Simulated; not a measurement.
AlSiH3SeF at 2 levels of theory: results, times and hardware

AlSiH3SeF (SMILES [F][AlH2-][Si+]=[SeH]) has 7 atoms, and is taken here as neutral and with spin multiplicity 2. A run at the r²SCAN-D4/def2-SVP level (97 basis functions) finished in 3.3 s, on 2 threads of an Arm Neoverse V2. Every run below took under ten seconds.

Neighbour distances include: Si–Se 2.29 Å, Al–Si 2.53 Å, Al–F 1.66 Å, Se–H 1.45 Å. Single points, computed with an electronic-structure code. Settings: unrestricted. Each one ran with 2 threads of an Arm Neoverse V2.

Method     Basis                    Energy (hartree)  Wall time  Notes
r²SCAN-D4  def2-SVP (97 functions)  −3034.49522       3.3 s      no search from other starts
HF         STO-3G (44 functions)    −2997.93219       0.50 s

No cost ratio is given, since the runs differ in settings.

The r²SCAN-D4/def2-SVP run was launched with:
    dft run input.yaml --threads 2 --pin off --max-ram 4350MiB --events-out events.jsonl --progress --plain --runs-dir runs

Times are wall-clock times, each measured once on a shared host, where other jobs can slow it. The times of the program are those of a development build of December 2026. Unless noted, its times include a search for a lower state from other starts. The results hold for the settings shown, and need not be converged.
